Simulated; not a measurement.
# How long does r²SCAN take for LaVO4?

The system is a crystal of composition LaVO4. A run at the r²SCAN+U level (12 atoms, 6×6×6 k mesh) took 2.9 min, on 1 thread of an Intel Xeon Platinum 8488C (Sapphire Rapids), building on an earlier run. Every run below took under five minutes.

Starting cell: 12 atoms, space group I4_1/amd, edges of 6.211 Å, angles of 106.2°, 106.2° and 116.3°, 15.20 Å³ per atom. Relaxation of cell and atoms, computed with an electronic-structure code. Settings: plane waves to 420 eV with PAW; a 6×6×6 k mesh; no spin polarisation. PBE took 3.9 min on 1 thread of an Arm Neoverse V1. Result: relaxed volume 15.48 Å³/atom, gap 3.05 eV.

Another cell: 12 atoms, space group I4_1/amd, edges of 6.005 Å, angles of 106.3°, 106.3° and 116°, 13.75 Å³ per atom. Single point with forces, stress, bands on a path, DOS, Bader charges, populations and fields on a grid, run with an electronic-structure code. Settings: plane waves to 500 eV with PAW; a 6×6×6 k mesh; no spin polarisation; started from an earlier run. r²SCAN+U (U = 6.59 eV on La, 3.19 eV on O) took 2.9 min on 1 thread of an Intel Xeon Platinum 8488C (Sapphire Rapids). Result: gap 3.71 eV, pressure 17.5 GPa, largest force 2.831 eV/Å.

The forces show that the atoms are well away from equilibrium.

The r²SCAN+U run was launched with `dft run input.yaml --threads 1 --pin off --max-ram 2560MiB --backend cpu --events-out ev --progress --plain --runs-dir out`.

Times are wall-clock times, each measured once on a host shared with other jobs, which makes it rough. The program was a development build of December 2026, and later builds may differ in speed. Gaps are read on the k mesh, which can miss the band edges. The results hold for the settings shown, and need not be converged.
